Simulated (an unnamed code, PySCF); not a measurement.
# How long does full CI take for PH4?

PH4 has 5 atoms, and is taken here with a charge of +2 and with spin multiplicity 2. A run at the full CI/3-21G level (21 basis functions) finished in 14 s in the unnamed code, on 1 thread of an AMD EPYC 7R43 (Zen 3).

Neighbour distances: P–H 1.38 Å. Single points, computed with the unnamed code. Settings: 3-21G (21 functions); unrestricted. Each run used 1 thread of an AMD EPYC 7R43 (Zen 3).

| Method | Energy (hartree) | Correlation energy (hartree) | Wall time | Notes |
| --- | --- | --- | --- | --- |
| PBE | −340.67264 | – | 3.3 s |  |
| SVWN5 | −339.53802 | – | 1.7 s |  |
| r²SCAN | −340.78539 | – | 7.2 s |  |
| HF | −340.19217 | – | 0.41 s |  |
| B3LYP | −340.85868 | – | 1.6 s |  |
| HSE06 | −340.69284 | – | 4.2 s |  |
| PBE0 | −340.70014 | – | 2.0 s |  |
| B2PLYP | −340.67383 | – | 5.1 s | 5 frozen orbitals |
| MP2 | −340.24820 | −0.05603 | 0.34 s | 5 frozen orbitals |
| RPA@PBE | −340.34399 | −0.17235 | 3.9 s | 5 frozen orbitals |
| CCSD(T) | −340.26981 | −0.07764 | 0.53 s | 5 frozen orbitals |
| CCSDT | −340.27021 | −0.07804 | 1.4 s | 5 frozen orbitals |
| CCSDT(Q) | −340.27024 | −0.07807 | 1.6 s | 5 frozen orbitals |
| CCSDTQ | −340.27025 | −0.07808 | 28 s | 5 frozen orbitals |
| full CI | −340.27025 | – | 14 s | 5 frozen orbitals |

No ratio to PBE is drawn for the higher levels, because of different settings or searches for a lower state. CCSDTQ lies 0.44 millihartree below CCSD(T). The T1 diagnostic reaches 0.046, so coupled cluster is less dependable here than usual.

The geometry is the same as above. Single points, computed with PySCF 2.14.0. Settings: STO-6G (13 functions); unrestricted. Hardware for each run: 1 thread of an Arm Neoverse V1.

| Method | Energy (hartree) | Correlation energy (hartree) | Notes |
| --- | --- | --- | --- |
| PBE | −341.28897 | – |  |
| r²SCAN | −341.44602 | – |  |
| B3LYP | −341.46958 | – |  |
| B2PLYP | −341.30133 | – | 5 frozen orbitals |
| MP2 | −340.89266 | −0.03818 | 5 frozen orbitals |
| CISD | −340.91232 | −0.05784 | 5 frozen orbitals |
| CCSD(T) | −340.91424 | −0.05976 | 5 frozen orbitals |

MP2 gives 64 % of the correlation energy of CCSD(T).

The full CI/3-21G run was launched with `dft run job.yaml --threads 1 --pin off --max-ram 2610MiB --events-out events.jsonl --progress --plain --runs-dir runs`.

Each time is the wall time of a single run on a host shared with other jobs, which makes it rough. The unnamed code was a development build of December 2026, and later builds may differ in speed. Unless noted, its times include a search for a lower state from other starts. Results belong to these settings; their convergence is not shown here.
